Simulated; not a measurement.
# How long does r²SCAN take for Zr2Zn2N?

The system is a crystal of composition Zr2Zn2N. A run at the r²SCAN level (5 atoms, 12×12×12 k mesh) needed 33 s, on 1 thread of an Intel Xeon 6975P-C (Granite Rapids). Every run below took under five minutes.

Cell: 5 atoms, space group R-3m, edges of 9.334 Å, angles of 19.8°, 16.37 Å³ per atom. Single points with forces and stress, run with an electronic-structure code. Settings: a 12×12×12 k mesh; no spin polarisation. Hardware for each run: 1 thread of an Intel Xeon 6975P-C (Granite Rapids).

| Method | Basis | Gap (eV) | Pressure (GPa) | Largest force (eV/Å) | Wall time | Notes |
| --- | --- | --- | --- | --- | --- | --- |
| PBE | PAW, 420 eV | none | 0.0 | 0.001 | 62 s | also bands on a path, DOS, Bader charges, populations and fields on a grid |
| r²SCAN | PAW, 500 eV | none | −1.6 | 0.099 | 33 s |  |

No cost ratio is given, since the runs differ in settings.

The r²SCAN run was launched with `dft run input.yaml --threads 1 --pin off --max-ram 2560MiB --backend cpu --events-out ev --progress --plain --runs-dir out`.

Times are wall-clock times, each measured once on a shared host, where other jobs can slow it. The times of the program are those of a development build of December 2026. The results hold for the settings shown, and need not be converged.
